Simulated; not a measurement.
# Timings for C4H5Cl2F: r²SCAN, CCSD(T) and more

C4H5Cl2F (SMILES C=C(F)CC(Cl)Cl) has 12 atoms, and is taken here as neutral and with spin multiplicity 1. A run at the CCSD(T)/def2-SVP level (131 basis functions) finished in 17 s, on 4 threads of an Arm Neoverse V1.

Neighbour distances: C–Cl 1.80 Å, C–F 1.35 Å, C–C 1.33 to 1.53 Å, C–H 1.09 to 1.10 Å. Single points, computed with an electronic-structure code. Each one ran with 4 threads of an Arm Neoverse V1.

| Method | Basis | Energy (hartree) | Correlation energy (hartree) | Wall time | Notes |
| --- | --- | --- | --- | --- | --- |
| MP2 | def2-TZVPP (309 functions) | −1174.20298 | −1.28502 | 7.2 s | 15 frozen orbitals |
| CCSD(T) | def2-SVP (131 functions) | −1173.38918 | −1.08706 | 17 s | 15 frozen orbitals |

No cost ratio is given, since the runs differ in settings.

Another geometry was used too. Neighbour distances: C–Cl 1.78 Å, C–F 1.35 Å, C–C 1.32 to 1.52 Å, C–H 1.07 to 1.09 Å. Single point, run with an electronic-structure code. Settings: def2-SVP (131 functions); no search from other starts. r²SCAN-D4 took 1.7 s on 4 threads of an Arm Neoverse V1. Result: energy −1174.97824 hartree.

The CCSD(T)/def2-SVP run was launched with `dft run input.yaml --threads 4 --pin off --max-ram 7830MiB --events-out events.jsonl --progress --plain --runs-dir runs`.

Each time is the wall time of a single run on a host shared with other jobs, which makes it rough. The program was a development build of December 2026, and later builds may differ in speed. Unless noted, its times include a search for a lower state from other starts. Results belong to these settings; their convergence is not shown here.
